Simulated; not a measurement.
# What PBE and CCSD(T) cost for AuH2

AuH2 has 3 atoms, and is taken here as neutral and with spin multiplicity 4, which need not be its ground state. A run at the CCSD(T)/def2-TZVPP level (84 basis functions) needed 3.7 s, on 4 threads of an Arm Neoverse V1, building on an earlier run. Every run below took under ten seconds.

Neighbour distances: Au–H 1.79 Å. Single points, computed with an electronic-structure code. Settings: unrestricted; no search from other starts; core potential; started from an earlier run. Hardware for each run: 4 threads of an Arm Neoverse V1.

| Method | Basis | Energy (hartree) | Correlation energy (hartree) | Wall time | Notes |
| --- | --- | --- | --- | --- | --- |
| LDA | def2-TZVP (52 functions) | −136.48067 | – | 0.30 s |  |
| PBE-D4 | def2-TZVP (52 functions) | −136.74775 | – | 0.45 s |  |
| r²SCAN-D4 | def2-TZVP (52 functions) | −136.77288 | – | 1.1 s |  |
| CAM-B3LYP-D4 | def2-TZVP (52 functions) | −136.65829 | – | 0.75 s |  |
| ωB97M-V | def2-TZVP (52 functions) | −136.59839 | – | 4.3 s |  |
| ωB97X-V | def2-TZVP (52 functions) | −136.65945 | – | 4.0 s |  |
| MP2 | def2-TZVP (52 functions) | −136.16532 | −0.42183 | 0.25 s | no frozen orbitals |
| RPA@PBE | def2-TZVP (52 functions) | −136.30511 | −0.58475 | 0.70 s | no frozen orbitals |
| CCSD(T) | def2-TZVPP (84 functions) | −136.35194 | −0.60456 | 3.7 s | no frozen orbitals |

No ratio to PBE-D4/def2-TZVP is drawn for the higher levels, because of different settings or a start from an earlier run.

The CCSD(T)/def2-TZVPP run was launched with `dft run in.yaml --threads 4 --pin off --events-out ev --progress --plain --max-ram 3916MiB`.

Each time is the wall time of a single run on a host shared with other jobs, which makes it rough. The program was a development build of December 2026, and later builds may differ in speed. Results belong to these settings; their convergence is not shown here.
